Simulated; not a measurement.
# The cost of calculations on CH3CaMgS

CH3CaMgS has 7 atoms, and is taken here with a charge of −1 and with spin multiplicity 1. A run at the r²SCAN-D4/def2-SVPD level (119 basis functions) needed 3.3 s, on 2 threads of an Arm Neoverse V2. Every run below took under ten seconds.

Neighbour distances include: Ca–S 2.56 Å, Ca–Mg 2.78 Å, Mg–S 2.86 Å, Ca–C 3.00 Å. Single points, computed with an electronic-structure code. Each run used 2 threads of an Arm Neoverse V2.

| Method | Basis | Energy (hartree) | Wall time | Notes |
| --- | --- | --- | --- | --- |
| r²SCAN-D4 | def2-SVPD (119 functions) | −1315.36731 | 3.3 s | no search from other starts |
| HF | STO-3G (39 functions) | −1299.10714 | 0.18 s |  |

No cost ratio is given, since the runs differ in settings.

The r²SCAN-D4/def2-SVPD run was launched with `dft run input.yaml --threads 2 --pin off --max-ram 4350MiB --events-out events.jsonl --progress --plain --runs-dir runs`.

Times are wall-clock times, each measured once on a host shared with other jobs, which makes it rough. The times of the program are those of a development build of December 2026. Unless noted, its times include a search for a lower state from other starts. The results hold for the settings shown, and need not be converged.
